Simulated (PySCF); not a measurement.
# C6H9OS: results and run times by method

C6H9OS (SMILES CS(=O)C1[CH+]C=CC1) has 17 atoms, and is taken here with a charge of +1 and with spin multiplicity 1. An NMR calculation at the PBE0/pcSseg-1 level (188 basis functions) needed 40 s in PySCF, on 1 thread of an Arm Neoverse V1. Every run below took under a minute.

Neighbour distances: S–O 1.43 Å, C–S 1.82 to 2.08 Å, C–C 1.37 to 1.51 Å, C–H 1.07 to 1.10 Å. NMR calculations, computed with PySCF 2.14.0 (with in-house routines). Settings: density fitting. Each run used 1 thread of an Arm Neoverse V1.

| Method | Basis | Mean C shielding (ppm) | Mean H shielding (ppm) | HOMO–LUMO gap (eV) | Wall time | Notes |
| --- | --- | --- | --- | --- | --- | --- |
| PBE0 | pcSseg-1 (188 functions) | 50.5 | 25.81 | 3.43 | 40 s | also field gradients, a triplet excitation and fields on a grid |
| X3LYP | pcSseg-0 (94 functions) | 49.7 | 27.26 | 3.08 | 10 s |  |

No ratio is drawn from the two times, since the runs differ in settings.

Times are wall-clock times, each measured once on a host shared with other jobs, which makes it rough. The results hold for the settings shown, and need not be converged.
